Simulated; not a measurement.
# Timings for C3H8AlGa: HF and r²SCAN

C3H8AlGa has 13 atoms, and is taken here as neutral and with spin multiplicity 1. A run at the r²SCAN-D4/def2-SVP level (132 basis functions) took 3.3 s, on 2 threads of an Arm Neoverse V1. Every run below took under ten seconds.

Neighbour distances include: Ga–C 2.17 Å, Al–C 1.98 Å, C–C 1.53 to 1.56 Å, Al–H 1.55 to 1.58 Å. Single points, run with an electronic-structure code. Each run used 2 threads of an Arm Neoverse V1.

| Method | Basis | Energy (hartree) | Wall time | Notes |
| --- | --- | --- | --- | --- |
| r²SCAN-D4 | def2-SVP (132 functions) | −2285.83587 | 3.3 s | no search from other starts |
| HF | STO-3G (50 functions) | −2256.67661 | 1.4 s |  |

No ratio is drawn from the two times, since the runs differ in settings.

The r²SCAN-D4/def2-SVP run was launched with `dft run input.yaml --threads 2 --pin off --max-ram 4350MiB --events-out events.jsonl --progress --plain --runs-dir runs`.

Times are wall-clock times, each measured once on a host shared with other jobs, which makes it rough. The times of the program are those of a development build of December 2026. Unless noted, its times include a search for a lower state from other starts. Results belong to these settings; their convergence is not shown here.
